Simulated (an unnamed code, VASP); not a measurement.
# How long does HSE06 take for AgHg3SbO6?

The system is a periodic cell of composition AgHg3SbO6. A run at the HSE06 level (22 atoms, 2×2×2 k mesh) needed 1.7 min in the unnamed code, on 6 threads of an AMD EPYC 9R45 (Zen 5).

Cell: 22 atoms, space group R-3c, edges of 6.981 Å, angles of 87.5°, 15.42 Å³ per atom. Single points with forces, stress, DOS, Bader charges, populations and fields on a grid, run with the unnamed code. Settings: no spin polarisation. Each run used 6 threads of an AMD EPYC 9R45 (Zen 5).

| Method | Basis | k mesh | Gap (eV) | Pressure (GPa) | Largest force (eV/Å) | Wall time | Notes |
| --- | --- | --- | --- | --- | --- | --- | --- |
| r²SCAN | PAW (an earlier set), 500 eV | 4×4×4 | 1.18 | 0.0 | 0.008 | 43 s | also bands on a path |
| HSE06 | PAW (an earlier set), 420 eV | 2×2×2 | 2.13 | −0.2 | 0.258 | 1.7 min | also bands on a path |
| PBE0 | PAW (an earlier set), 420 eV | 2×2×2 | 2.84 | −0.3 | 0.252 | 45 s |  |

No ratio to r²SCAN is drawn for HSE06 or PBE0, since the runs differ in settings.

The cell is the same as above. Single point with forces, stress and fields on a grid, run with VASP 6.6.1. Settings: plane waves to 520 eV with PAW (Ag, Hg, O, Sb); a 2×2×2 k mesh; no spin polarisation; HSE06 (PRECFOCK = Fast) on one NVIDIA H100 GPU and 4 MPI ranks on an AMD EPYC 7R13 (Zen 3). Result: gap 2.09 eV, pressure 0.7 GPa, largest force 0.313 eV/Å.

Starting cell: 22 atoms, space group R-3c, edges of 6.967 Å, angles of 87.4°, 15.32 Å³ per atom. Relaxation of cell and atoms, run with the unnamed code. Settings: plane waves to 500 eV with PAW (an earlier set); a 4×4×4 k mesh; no spin polarisation. r²SCAN took 27 s on 6 threads of an AMD EPYC 9R45 (Zen 5). Result: relaxed volume 15.42 Å³/atom, gap 1.18 eV.

The HSE06 (unnamed code) run was launched with `dft run input.yaml --threads 6 --pin off --max-ram 14336MiB --backend cpu --events-out ev --progress --plain --runs-dir out`.

Each time is the wall time of a single run on a shared host, where other jobs can slow it. The unnamed code was a development build of December 2026, and later builds may differ in speed. Gaps are read on the k mesh, which can miss the band edges. The results hold for the settings shown, and need not be converged.
